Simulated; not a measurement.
# Si3H4: results and run times by method

Si3H4 has 7 atoms, and is taken here as neutral and with spin multiplicity 1. A run at the r²SCAN-D4/def2-SVP level (74 basis functions) finished in 1.2 s, on 2 threads of an Arm Neoverse V1. Every run below took under ten seconds.

Neighbour distances: Si–Si 2.26 to 2.28 Å, Si–H 1.50 to 1.51 Å. No bond of normal length joins Si3H3 and H, which come within 1.93 Å. Single points, run with an electronic-structure code. Hardware for each run: 2 threads of an Arm Neoverse V1.

| Method | Basis | Energy (hartree) | Wall time | Notes |
| --- | --- | --- | --- | --- |
| r²SCAN-D4 | def2-SVP (74 functions) | −870.34114 | 1.2 s | no search from other starts |
| HF | STO-3G (31 functions) | −858.89349 | 0.10 s |  |

No cost ratio is given, since the runs differ in settings.

The r²SCAN-D4/def2-SVP run was launched with `dft run input.yaml --threads 2 --pin off --max-ram 4350MiB --events-out events.jsonl --progress --plain --runs-dir runs`.

Times are wall-clock times, each measured once on a host shared with other jobs, which makes it rough. The program was a development build of December 2026, and later builds may differ in speed. Unless noted, its times include a search for a lower state from other starts. The results hold for the settings shown, and need not be converged.
